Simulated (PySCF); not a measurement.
# CH3FMoS2: results and run times by method

CH3FMoS2 (SMILES [CH3][Mo]([F])(=[S])=[S]) has 8 atoms, and is taken here as neutral and with spin multiplicity 1. A run at the MP2/def2-SVP level (110 basis functions) took 47 s in PySCF, on 1 thread of an Intel Xeon at 2.7 GHz. Every run below took under five minutes.

Neighbour distances: Mo–S 2.09 Å, Mo–F 1.84 Å, Mo–C 2.08 Å, C–H 1.09 Å. Single points with forces, run with PySCF 2.14.0. Settings: def2-SVP (110 functions); core potential. Each one ran with 1 thread of an Intel Xeon at 2.7 GHz.

| Method | Energy (hartree) | Correlation energy (hartree) | HOMO–LUMO gap (eV) | Dipole (D) | Wall time | Notes |
| --- | --- | --- | --- | --- | --- | --- |
| r²SCAN | −1004.04981 | – | 2.56 | 2.15 | 1.8 min |  |
| HF | −1001.31089 | – | 9.90 | 2.51 | 27 s |  |
| PBE0 | −1003.67292 | – | 4.12 | 2.10 | 63 s |  |
| MP2 | −1002.37034 | −1.05945 | – | – | 47 s | 12 frozen orbitals |

At the same numerical settings on the same kind of machine, PBE0 took about 0.57 times as long as r²SCAN, and MP2 about 0.43 times. A ratio under one can come from fewer iterations or a quieter host.

The MP2 run was launched with `OMP_NUM_THREADS=1 python run.py`.

Each time is the wall time of a single run on a host shared with other jobs, which makes it rough. The results hold for the settings shown, and need not be converged.
